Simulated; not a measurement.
# How long does PBE0-DH take for SnNH5Te?

SnNH5Te (SMILES [NH2][SnH2][TeH]) has 8 atoms, and is taken here as neutral and with spin multiplicity 3, which need not be its ground state. A run at the PBE0-DH/def2-SVPD level (127 basis functions) took 4.5 s, on 4 threads of an Intel Xeon Platinum 8488C (Sapphire Rapids). Every run below took under a minute.

Neighbour distances include: Sn–Te 2.72 Å, Sn–N 2.03 Å, Te–H 1.66 Å, Sn–H 1.71 to 1.72 Å. Single points, run with an electronic-structure code. Settings: core potential. Each one ran with 4 threads of an Intel Xeon Platinum 8488C (Sapphire Rapids).

| Method | Basis | Energy (hartree) | Dipole (D) | Wall time | Notes |
| --- | --- | --- | --- | --- | --- |
| B3LYP5 | def2-TZVPD (197 functions) | −539.93600 | 0.90 | 13 s | unrestricted; also forces |
| ωB97X | def2-mTZVPP (121 functions) | −540.03111 | 1.02 | 19 s | restricted open-shell; also forces |
| PBE0-DH | def2-SVPD (127 functions) | −539.65181 | – | 4.5 s | 9 frozen orbitals; unrestricted; no search from other starts |

No ratio to B3LYP5/def2-TZVPD is drawn for PBE0-DH/def2-SVPD, since the runs differ in settings.

The PBE0-DH/def2-SVPD run was launched with `dft run in.yaml --threads 4 --pin off --events-out ev --progress --plain --max-ram 10444MiB`.

Times are wall-clock times, each measured once on a shared host, where other jobs can slow it. The program was a development build of December 2026, and later builds may differ in speed. Unless noted, its times include a search for a lower state from other starts. The results hold for the settings shown, and need not be converged.
